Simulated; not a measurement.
# The cost of calculations on CuCdF4

The system is a crystal of composition CuCdF4. A relaxation of cell and atoms at the r²SCAN level (12 atoms, 6×6×6 k mesh) finished in 19 s, on 4 threads of an AMD EPYC 9R45 (Zen 5). Every run below took under five minutes.

Starting cell: 12 atoms, space group I4/mcm, edges of 6.389 Å, angles of 130.7°, 130.7° and 72.3°, 12.21 Å³ per atom. Relaxations of cell and atoms, computed with an electronic-structure code.
- PBE (plane waves to 420 eV with PAW; 4×4×4 mesh; spin-polarised; also populations): 96 s on 1 thread of an Intel Xeon Platinum 8488C (Sapphire Rapids); relaxed volume 12.87 Å³/atom, gap 1.13 eV, net moment 2.00 μB
- r²SCAN (plane waves to 500 eV with PAW (an earlier set); 6×6×6 mesh; no spin polarisation): 19 s on 4 threads of an AMD EPYC 9R45 (Zen 5); relaxed volume 12.21 Å³/atom, no gap

No ratio is drawn from the two times, since the runs differ in hardware and settings.

The r²SCAN run was launched with `dft run input.yaml --threads 4 --pin off --max-ram 10240MiB --backend cpu --events-out ev --progress --plain --runs-dir out`.

Times are wall-clock times, each measured once on a host shared with other jobs, which makes it rough. The times of the program are those of a development build of December 2026. Gaps are read on the k mesh, which can miss the band edges. The results hold for the settings shown, and need not be converged.
